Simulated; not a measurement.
# Timings for AlSiH3O4F2: r²SCAN, CCSD(T) and more

AlSiH3O4F2 (SMILES [OH][Al]([F])[O][Si](O)(O)F) has 11 atoms, and is taken here as neutral and with spin multiplicity 1. A run at the CCSD(T)/def2-SVP level (135 basis functions) needed 53 s, on 2 threads of an Arm Neoverse V1.

Neighbour distances include: Si–F 1.61 Å, Al–F 1.65 Å, Si–O 1.62 to 1.65 Å, Al–O 1.69 to 1.71 Å. Single points, computed with an electronic-structure code. Each one ran with 2 threads of an Arm Neoverse V1.

| Method | Basis | Energy (hartree) | Correlation energy (hartree) | Wall time | Notes |
| --- | --- | --- | --- | --- | --- |
| MP2 | def2-TZVPP (312 functions) | −1033.27932 | −1.63475 | 15 s | 16 frozen orbitals |
| CCSD(T) | def2-SVP (135 functions) | −1032.08619 | −1.29860 | 53 s | 16 frozen orbitals |

No cost ratio is given, since the runs differ in settings.

Another geometry was used too. Neighbour distances include: Si–F 1.60 Å, Al–F 1.64 Å, Si–O 1.60 to 1.62 Å, Al–O 1.64 to 1.66 Å. Single point, run with an electronic-structure code. Settings: def2-SVP (135 functions); no search from other starts. r²SCAN-D4 took 3.3 s on 2 threads of an Arm Neoverse V1. Result: energy −1033.87787 hartree, HOMO–LUMO gap 7.00 eV.

The CCSD(T)/def2-SVP run was launched with `dft run input.yaml --threads 2 --pin off --max-ram 6090MiB --events-out events.jsonl --progress --plain --runs-dir runs`.

Each time is the wall time of a single run on a shared host, where other jobs can slow it. The times of the program are those of a development build of December 2026. Unless noted, its times include a search for a lower state from other starts. Results belong to these settings; their convergence is not shown here.
